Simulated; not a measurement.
# How long does CCSD(T) take for CH3FGaNO2?

CH3FGaNO2 (SMILES N[C](=O)[Ga]([OH])[F]) has 9 atoms, and is taken here as neutral and with spin multiplicity 1. A run at the CCSD(T)/def2-TZVPP level (245 basis functions) needed 5.5 min, on 4 threads of an Arm Neoverse V2.

Neighbour distances include: Ga–F 1.75 Å, Ga–O 1.78 Å, Ga–C 2.01 Å, C–O 1.21 Å. Single points, computed with an electronic-structure code. Each run used 4 threads of an Arm Neoverse V2.

| Method | Basis | Energy (hartree) | Correlation energy (hartree) | HOMO–LUMO gap (eV) | Dipole (D) | Wall time | Notes |
| --- | --- | --- | --- | --- | --- | --- | --- |
| LDA | def2-TZVPP (245 functions) | −2264.53754 | – | 3.70 | – | 1.4 s |  |
| revPBE-D4 | def2-TZVPP (245 functions) | −2269.82655 | – | 3.78 | – | 2.3 s |  |
| B97M-V | def2-TZVPP (245 functions) | −2269.59010 | – | 4.18 | – | 9.5 s |  |
| r²SCAN-D4 | def2-TZVPP (245 functions) | −2269.88362 | – | 4.14 | 3.84 | 6.0 s | also forces |
| HSE06-D4 | def2-TZVPP (245 functions) | −2269.42691 | – | 5.19 | – | 4.0 s |  |
| PBE0-D4 | def2-TZVPP (245 functions) | −2269.44271 | – | 5.97 | – | 3.4 s |  |
| r²SCANh-D4 | def2-TZVPP (245 functions) | −2269.84935 | – | 4.98 | – | 6.5 s |  |
| PBE-QIDH | def2-TZVPP (245 functions) | −2269.05281 | – | – | – | 7.0 s | 14 frozen orbitals |
| MP2 | def2-QZVPP (464 functions) | −2268.41668 | −1.64312 | – | – | 25 s | 14 frozen orbitals |
| RPA@PBE | def2-TZVPP (245 functions) | −2268.59207 | −1.97453 | – | – | 7.0 s | 14 frozen orbitals |
| CCSD(T) | def2-TZVPP (245 functions) | −2268.07537 | −1.35823 | – | – | 5.5 min | 14 frozen orbitals |

On like hardware and at like settings, PBE-QIDH/def2-TZVPP took about 5.0 times as long as LDA/def2-TZVPP, RPA@PBE/def2-TZVPP about 5.0 times and CCSD(T)/def2-TZVPP about 230 times. No ratio to LDA/def2-TZVPP is drawn for r²SCAN-D4/def2-TZVPP or MP2/def2-QZVPP, since the runs differ in settings.

The CCSD(T)/def2-TZVPP run was launched with `dft run in.yaml --threads 4 --pin off --events-out ev --progress --plain --max-ram 10444MiB`.

Times are wall-clock times, each measured once on a shared host, where other jobs can slow it. The times of the program are those of a development build of December 2026. Unless noted, its times include a search for a lower state from other starts. Results belong to these settings; their convergence is not shown here.
